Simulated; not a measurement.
# How long does r²SCAN take for MoNiP2?

The system is a crystal of composition MoNiP2. A relaxation of cell and atoms at the r²SCAN level (8 atoms, 12×12×4 k mesh) needed 8.0 min, on 1 thread of an Arm Neoverse N1. Every run below took under ten minutes.

Starting cell: 8 atoms, space group P6_3/mmc, edges of 3.346, 3.346 and 11.197 Å, angles of 90°, 90° and 120°, 13.57 Å³ per atom. Relaxations of cell and atoms, computed with an electronic-structure code. Settings: a 12×12×4 k mesh; no spin polarisation.

| Method | Basis | Relaxed volume (Å³/atom) | Gap (eV) | Wall time | Hardware |
| --- | --- | --- | --- | --- | --- |
| PBE | PAW, 420 eV | 13.56 | none | 77 s | 1 thread, Arm Neoverse V1 |
| r²SCAN | PAW, 500 eV | 13.38 | none | 8.0 min | 1 thread, Arm Neoverse N1 |

No ratio is drawn from the two times, since the runs differ in hardware and settings.

The r²SCAN run was launched with `dft run input.yaml --threads 1 --pin off --max-ram 2560MiB --backend cpu --events-out ev --progress --plain --runs-dir out`.

Each time is the wall time of a single run on a host shared with other jobs, which makes it rough. The times of the program are those of a development build of December 2026. The results hold for the settings shown, and need not be converged.
